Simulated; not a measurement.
# How long does r²SCAN take for ReSbO6?

The system is a crystal of composition ReSbO6. A run at the r²SCAN level (16 atoms, 5×4×5 k mesh) needed 74 s, on 1 thread of an AMD EPYC 9R14 (Zen 4). Every run below took under five minutes.

Cell: 16 atoms, space group P2_1/m, edges of 5.216, 7.382 and 5.364 Å, angles of 90°, 12.91 Å³ per atom. Single points with forces, stress, populations and field gradients, computed with an electronic-structure code. Settings: a 5×4×5 k mesh; no spin polarisation. Each one ran with 1 thread of an AMD EPYC 9R14 (Zen 4).

| Method | Basis | Gap (eV) | Pressure (GPa) | Largest force (eV/Å) | Wall time | Notes |
| --- | --- | --- | --- | --- | --- | --- |
| LDA | PAW, 420 eV | 1.69 | −12.2 | 0.791 | 50 s | also fields on a grid |
| PBE | PAW, 420 eV | 1.73 | −2.0 | 0.514 | 38 s |  |
| r²SCAN | PAW, 500 eV | 1.91 | −9.4 | 0.666 | 74 s | also fields on a grid |

No ratio to PBE is drawn for r²SCAN, since the runs differ in settings. The forces show that the atoms are well away from equilibrium.

The r²SCAN run was launched with `dft run input.yaml --threads 1 --pin off --max-ram 2560MiB --backend cpu --events-out ev --progress --plain --runs-dir out`.

Each time is the wall time of a single run on a shared host, where other jobs can slow it. The times of the program are those of a development build of December 2026. Gaps are read on the k mesh, which can miss the band edges. The results hold for the settings shown, and need not be converged.
